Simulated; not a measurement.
# What HF and r²SCAN cost for C4H11BClP

C4H11BClP (SMILES [PH3+][BH2-]C1(Cl)CCC1) has 18 atoms, and is taken here as neutral and with spin multiplicity 1. A run at the r²SCAN-D4/def2-SVP level (161 basis functions) finished in 2.2 s, on 4 threads of an Intel Xeon Platinum 8259CL (Cascade Lake). Every run below took under ten seconds.

Neighbour distances include: C–Cl 1.79 Å, B–P 1.92 Å, C–C 1.53 to 1.54 Å, B–C 1.63 Å. Single points, computed with an electronic-structure code. Each one ran with 4 threads of an Intel Xeon Platinum 8259CL (Cascade Lake).
- r²SCAN-D4 (def2-SVP, 161 functions; no search from other starts): 2.2 s; energy −984.84631 hartree
- HF (STO-3G, 54 functions): 0.36 s; energy −971.88771 hartree

No ratio is drawn from the two times, since the runs differ in settings.

The r²SCAN-D4/def2-SVP run was launched with `dft run input.yaml --threads 4 --pin off --max-ram 7830MiB --events-out events.jsonl --progress --plain --runs-dir runs`.

Times are wall-clock times, each measured once on a host shared with other jobs, which makes it rough. The times of the program are those of a development build of December 2026. Unless noted, its times include a search for a lower state from other starts. Results belong to these settings; their convergence is not shown here.
